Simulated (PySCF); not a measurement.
# C5H5O3: results and run times by method

C5H5O3 (SMILES CC(=O)C=CC(=O)[O-]) has 13 atoms, and is taken here with a charge of −1 and with spin multiplicity 1. A TDDFT calculation at the PBE0/def2-SVPD level (209 basis functions) finished in 52 s in PySCF, on 1 thread of an Intel Xeon Platinum 8488C (Sapphire Rapids).

Neighbour distances: C–O 1.23 to 1.24 Å, C–C 1.34 to 1.55 Å, C–H 1.09 Å. TDDFT calculations with polarisability, run with PySCF 2.14.0 (with in-house routines). Settings: density fitting. Each one ran with 1 thread of an Intel Xeon Platinum 8488C (Sapphire Rapids).

| Method | Basis | Lowest singlet excitation (eV) | HOMO–LUMO gap (eV) | Wall time | Notes |
| --- | --- | --- | --- | --- | --- |
| OLYP | ANO-RCC-VDZP (137 functions) | 3.34 | 3.10 | 22 s | 1 singlet and 2 triplets; Tamm–Dancoff; continuum solvent, methanol |
| PBE0 | def2-SVPD (209 functions) | 3.69 | 4.89 | 52 s | 6 singlets and 2 triplets |

No ratio is drawn from the two times, since the runs differ in settings.

Times are wall-clock times, each measured once on a shared host, where other jobs can slow it. Results belong to these settings; their convergence is not shown here.
